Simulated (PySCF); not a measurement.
The cost of calculations on C4H3F5O

C4H3F5O (SMILES COC(=C(F)F)C(F)(F)F) has 13 atoms, and is taken here as neutral and with spin multiplicity 1. An NMR calculation at the PBE0/pcSseg-1 level (185 basis functions) needed 25 s in PySCF, on 1 thread of an Arm Neoverse V1. Every run below took under a minute.

Neighbour distances: C–F 1.32 to 1.34 Å, C–O 1.35 to 1.42 Å, C–C 1.33 to 1.52 Å, C–H 1.09 Å. NMR calculations with field gradients, computed with PySCF 2.14.0 (with in-house routines). Settings: density fitting. Hardware for each run: 1 thread of an Arm Neoverse V1.

Method  Basis                      Mean C shielding (ppm)  Mean H shielding (ppm)  HOMO–LUMO gap (eV)  Wall time  Notes
BP86    def2-SVPD (242 functions)  78.0                    27.69                   4.95                57 s       also a triplet excitation
PBE0    pcSseg-1 (185 functions)   68.0                    27.73                   7.36                25 s

No cost ratio is given, since the runs differ in settings.

Times are wall-clock times, each measured once on a shared host, where other jobs can slow it. The results hold for the settings shown, and need not be converged.
